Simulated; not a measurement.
Timings for CCuP2: r²SCAN, CCSD(T) and more

CCuP2 has 4 atoms, and is taken here as neutral and with spin multiplicity 2. A run at the CCSD(T)/def2-SVP level (81 basis functions) took 29 s, on 1 thread of an AMD EPYC 7R43 (Zen 3). Every run below took under five minutes.

Neighbour distances: Cu–P 2.40 Å, Cu–C 1.89 Å, C–P 1.68 Å. Single points, computed with an electronic-structure code. Settings: unrestricted. Hardware for each run: 1 thread of an AMD EPYC 7R43 (Zen 3).

Method   Basis                       Energy (hartree)  Correlation energy (hartree)  Dipole (D)  Wall time  Notes
PBE0     def2-TZVPD (171 functions)  −2360.76817       –                             3.35        34 s       also forces
MP2      def2-TZVPP (179 functions)  −2359.53141       −1.27804                      –           92 s       16 frozen orbitals
CCSD(T)  def2-SVP (81 functions)     −2358.48473       −0.74145                      –           29 s       16 frozen orbitals

No ratio to PBE0/def2-TZVPD is drawn for MP2/def2-TZVPP or CCSD(T)/def2-SVP, since the runs differ in settings. ⟨S²⟩ of the unrestricted determinant reaches 1.03, against 0.75 for a pure spin state.

Another geometry was used too. Neighbour distances: Cu–P 2.33 Å, Cu–C 1.87 Å, C–P 1.65 Å. Single point, computed with an electronic-structure code. Settings: def2-SVP (81 functions); unrestricted; no search from other starts. r²SCAN-D4 took 6.3 s on 1 thread of an AMD EPYC 7R43 (Zen 3). Result: energy −2360.71828 hartree.

The CCSD(T)/def2-SVP run was launched with:
    dft run input.yaml --threads 1 --pin off --max-ram 2610MiB --events-out events.jsonl --progress --plain --runs-dir runs

Each time is the wall time of a single run on a host shared with other jobs, which makes it rough. The program was a development build of December 2026, and later builds may differ in speed. Unless noted, its times include a search for a lower state from other starts. The results hold for the settings shown, and need not be converged.
